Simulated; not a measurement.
# The cost of calculations on KZnF3

The system is a periodic cell of composition KZnF3. A run at the HSE06 level (40 atoms, 1×1×1 k mesh) finished in 51 s, on 7 threads of an Arm Neoverse V2. Every run below took under a minute.

Cell: 40 atoms, edges of 8.104 Å, angles of 90°, 13.30 Å³ per atom. Single point with forces, populations and analysis of states, run with an electronic-structure code. Settings: plane waves to 420 eV with PAW; a 1×1×1 k mesh; no spin polarisation. HSE06 took 51 s on 7 threads of an Arm Neoverse V2. Result: gap 6.35 eV, largest force 0.008 eV/Å.

Starting cell: 40 atoms, space group P1, edges of 8.097 Å, angles of 90°, 13.27 Å³ per atom. Relaxation of the atoms and part of the cell, run with an electronic-structure code. Further output: populations. Settings: plane waves to 420 eV with PAW; a 1×1×1 shifted k mesh; no spin polarisation; symmetry off. PBEsol took 15 s on 7 threads of an Arm Neoverse V2. Result: relaxed volume 13.30 Å³/atom, gap 4.89 eV.

The HSE06 run was launched with `dft run in.yaml --threads 7 --pin off --max-ram 13300MiB --runs-dir r --events-out ev --progress --plain`.

Each time is the wall time of a single run on a shared host, where other jobs can slow it. The times of the program are those of a development build of December 2026. Gaps are read on the k mesh, which can miss the band edges. The 1×1×1 mesh is coarse, and a denser one would cost more. Results belong to these settings; their convergence is not shown here.
